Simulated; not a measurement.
# C3H9AlOS at 3 levels of theory: results, times and hardware

C3H9AlOS has 15 atoms, and is taken here as neutral and with spin multiplicity 1. A run at the CCSD(T)/def2-SVP level (137 basis functions) took 46 s, on 2 threads of an Intel Xeon at 2.5 GHz (Skylake/Cascade Lake).

Neighbour distances include: Al–S 2.22 Å, Al–O 1.97 Å, Al–C 1.95 Å, C–O 1.42 to 1.51 Å. Single points, computed with an electronic-structure code. Each one ran with 2 threads of an Intel Xeon at 2.5 GHz (Skylake/Cascade Lake).

| Method | Basis | Energy (hartree) | Correlation energy (hartree) | Wall time | Notes |
| --- | --- | --- | --- | --- | --- |
| MP2 | def2-TZVPP (334 functions) | −834.31111 | −1.02260 | 32 s | 14 frozen orbitals |
| CCSD(T) | def2-SVP (137 functions) | −833.74974 | −0.90511 | 46 s | 14 frozen orbitals |

No ratio is drawn from the two times, since the runs differ in settings.

Another geometry was used too. Neighbour distances include: Al–S 2.21 Å, Al–O 1.86 Å, Al–C 1.99 to 2.00 Å, C–O 1.41 to 1.48 Å. Single point, computed with an electronic-structure code. Settings: def2-SVP (137 functions); no search from other starts. r²SCAN-D4 took 5.1 s on 2 threads of an Intel Xeon at 2.5 GHz (Skylake/Cascade Lake). Result: energy −835.09926 hartree, HOMO–LUMO gap 6.01 eV.

The CCSD(T)/def2-SVP run was launched with `dft run input.yaml --threads 2 --pin off --max-ram 5220MiB --events-out events.jsonl --progress --plain --runs-dir runs`.

Each time is the wall time of a single run on a host shared with other jobs, which makes it rough. The times of the program are those of a development build of December 2026. Unless noted, its times include a search for a lower state from other starts. The results hold for the settings shown, and need not be converged.
